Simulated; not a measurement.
# The cost of calculations on C8Ta

C8Ta has 9 atoms, and is taken here with a charge of +1 and with spin multiplicity 1. A run at the CCSD(T)/def2-SVP level (144 basis functions) needed 73 s, on 4 threads of an Arm Neoverse V1, building on an earlier run.

Neighbour distances: Ta–C 1.90 to 2.93 Å, C–C 1.30 to 1.64 Å. Single points, computed with an electronic-structure code. Settings: no search from other starts; core potential; started from an earlier run. Hardware for each run: 4 threads of an Arm Neoverse V1.

| Method | Basis | Energy (hartree) | Correlation energy (hartree) | HOMO–LUMO gap (eV) | Wall time | Notes |
| --- | --- | --- | --- | --- | --- | --- |
| PBE-D4 | def2-TZVP (288 functions) | −360.94632 | – | 1.19 | 5.5 s | also forces |
| r²SCAN-D4 | def2-TZVP (288 functions) | −361.11198 | – | 1.44 | 9.0 s |  |
| BHLYP-D4 | def2-TZVP (288 functions) | −360.89474 | – | 4.14 | 12 s |  |
| PBE0-D4 | def2-TZVP (288 functions) | −360.86479 | – | 2.69 | 7.5 s |  |
| r²SCANh-D4 | def2-TZVP (288 functions) | −361.05935 | – | 2.02 | 11 s |  |
| MP2 | def2-TZVP (288 functions) | −360.23503 | −1.60860 | – | 24 s | 8 frozen orbitals |
| CCSD(T) | def2-SVP (144 functions) | −359.67526 | −1.40693 | – | 73 s | 8 frozen orbitals |

No ratio to PBE-D4/def2-TZVP is drawn for the higher levels, since the runs differ in settings. The T1 diagnostic reaches 0.045, so coupled cluster is less dependable here than usual.

The CCSD(T)/def2-SVP run was launched with `dft run in.yaml --threads 4 --pin off --events-out ev --progress --plain --max-ram 4787MiB`.

Each time is the wall time of a single run on a host shared with other jobs, which makes it rough. The times of the program are those of a development build of December 2026. Results belong to these settings; their convergence is not shown here.
